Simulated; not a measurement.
# NaLiY2F8: results and run times by method

The system is a periodic cell of composition NaLiY2F8. A run at the HSE06 level (24 atoms, 2×2×2 k mesh) needed 1.7 min, on 6 threads of an Intel Xeon 6975P-C (Granite Rapids).

Cell: 24 atoms, space group Cmcm, edges of 6.665, 6.665 and 7.019 Å, angles of 90°, 90° and 76.8°, 12.64 Å³ per atom. Single points with forces, stress, DOS, Bader charges, populations and fields on a grid, computed with an electronic-structure code. Settings: no spin polarisation. Hardware for each run: 6 threads of an Intel Xeon 6975P-C (Granite Rapids).
- r²SCAN (plane waves to 500 eV with PAW (an earlier set); 4×4×4 mesh; also bands on a path): 43 s; gap 8.23 eV, pressure 0.0 GPa, largest force 0.002 eV/Å
- HSE06 (plane waves to 420 eV with PAW (an earlier set); 2×2×2 mesh; also bands on a path): 1.7 min; gap 9.60 eV, pressure 0.6 GPa, largest force 0.095 eV/Å
- PBE0 (plane waves to 420 eV with PAW (an earlier set); 2×2×2 mesh): 44 s; gap 10.37 eV, pressure 0.5 GPa, largest force 0.095 eV/Å

No ratio to r²SCAN is drawn for HSE06 or PBE0, since the runs differ in settings.

Starting cell: 24 atoms, space group Cmcm, edges of 6.627, 6.627 and 6.995 Å, angles of 90°, 90° and 76.9°, 12.46 Å³ per atom. Relaxation of cell and atoms, run with an electronic-structure code. Settings: plane waves to 500 eV with PAW (an earlier set); a 4×4×4 k mesh; no spin polarisation. r²SCAN took 63 s on 6 threads of an Intel Xeon 6975P-C (Granite Rapids). Result: relaxed volume 12.64 Å³/atom, gap 8.23 eV.

The HSE06 run was launched with `dft run input.yaml --threads 6 --pin off --max-ram 14336MiB --backend cpu --events-out ev --progress --plain --runs-dir out`.

Times are wall-clock times, each measured once on a shared host, where other jobs can slow it. The times of the program are those of a development build of December 2026. Gaps are read on the k mesh, which can miss the band edges. The results hold for the settings shown, and need not be converged.
